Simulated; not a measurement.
# What PBE and PBE0 cost for ZrSe2

ZrSe2 has 3 atoms, and is taken here as neutral and with spin multiplicity 1. A run at the PBE0-D4/def2-TZVP level (136 basis functions) took 1.1 s, on 4 threads of an Intel Xeon Platinum 8559C (Emerald Rapids), building on an earlier run. Every run below took under ten seconds.

Neighbour distances: Zr–Se 2.43 Å, Se–Se 2.38 Å. Single points, computed with an electronic-structure code. Settings: def2-TZVP (136 functions); no search from other starts; core potential; started from an earlier run. Each run used 4 threads of an Intel Xeon Platinum 8559C (Emerald Rapids).

| Method | Energy (hartree) | HOMO–LUMO gap (eV) | Wall time |
| --- | --- | --- | --- |
| PBE-D4 | −4849.46307 | 0.28 | 0.65 s |
| r²SCAN-D4 | −4850.15252 | 0.45 | 1.4 s |
| PBE0-D4 | −4849.57964 | 1.90 | 1.1 s |

No ratio to PBE-D4 is drawn for r²SCAN-D4 or PBE0-D4, because of a start from an earlier run.

The PBE0-D4 run was launched with `dft run in.yaml --threads 4 --pin off --events-out ev --progress --plain --max-ram 3916MiB`.

Times are wall-clock times, each measured once on a host shared with other jobs, which makes it rough. The times of the program are those of a development build of December 2026. Results belong to these settings; their convergence is not shown here.
